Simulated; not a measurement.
Timings for GeSi2NH6Cl: BLYP, CCSD(T) and more

GeSi2NH6Cl (SMILES [SiH3][N]([SiH3])[Ge][Cl]) has 11 atoms, and is taken here as neutral and with spin multiplicity 1. A run at the CCSD(T)/def2-TZVPP level (289 basis functions) took 1.9 min, on 4 threads of an AMD EPYC 9R45 (Zen 5). Every run below took under five minutes.

Neighbour distances: Ge–Cl 2.21 Å, Ge–N 1.85 Å, Si–N 1.74 to 1.75 Å, Si–H 1.48 to 1.49 Å. Single points, run with an electronic-structure code. Each one ran with 4 threads of an AMD EPYC 9R45 (Zen 5).

Method     Basis                       Energy (hartree)  Correlation energy (hartree)  HOMO–LUMO gap (eV)  Dipole (D)  Wall time  Notes
BLYP-D4    def2-TZVPP (289 functions)  −3174.76052       –                             3.51                –           1.3 s
revPBE-D4  def2-TZVPP (289 functions)  −3174.34976       –                             3.55                –           1.2 s
B97M-V     def2-TZVPP (289 functions)  −3174.03962       –                             3.90                –           4.2 s
r²SCAN-D4  def2-TZVPP (289 functions)  −3174.58372       –                             3.83                1.66        2.6 s      also forces
BHLYP-D4   def2-TZVPP (289 functions)  −3174.67673       –                             7.17                –           2.3 s
HSE06-D4   def2-TZVPP (289 functions)  −3173.96479       –                             4.59                –           2.5 s
PBE0-D4    def2-TZVPP (289 functions)  −3173.98881       –                             5.36                –           2.1 s
B2PLYP     def2-TZVPP (289 functions)  −3173.92345       –                             –                   –           3.7 s      25 frozen orbitals
MP2        def2-QZVPP (536 functions)  −3172.11767       −1.20036                      –                   –           15 s       25 frozen orbitals
RPA@PBE    def2-TZVPP (289 functions)  −3172.24912       −1.49702                      –                   –           2.8 s      25 frozen orbitals
CCSD(T)    def2-TZVPP (289 functions)  −3171.81798       −0.97665                      –                   –           1.9 min    25 frozen orbitals

On like hardware and at like settings, B2PLYP/def2-TZVPP took about 2.8 times as long as BLYP-D4/def2-TZVPP, RPA@PBE/def2-TZVPP about 2.1 times and CCSD(T)/def2-TZVPP about 85 times. No ratio to BLYP-D4/def2-TZVPP is drawn for r²SCAN-D4/def2-TZVPP or MP2/def2-QZVPP, since the runs differ in settings.

The CCSD(T)/def2-TZVPP run was launched with:
    dft run in.yaml --threads 4 --pin off --events-out ev --progress --plain --max-ram 11315MiB

Times are wall-clock times, each measured once on a host shared with other jobs, which makes it rough. The times of the program are those of a development build of December 2026. Unless noted, its times include a search for a lower state from other starts. Results belong to these settings; their convergence is not shown here.
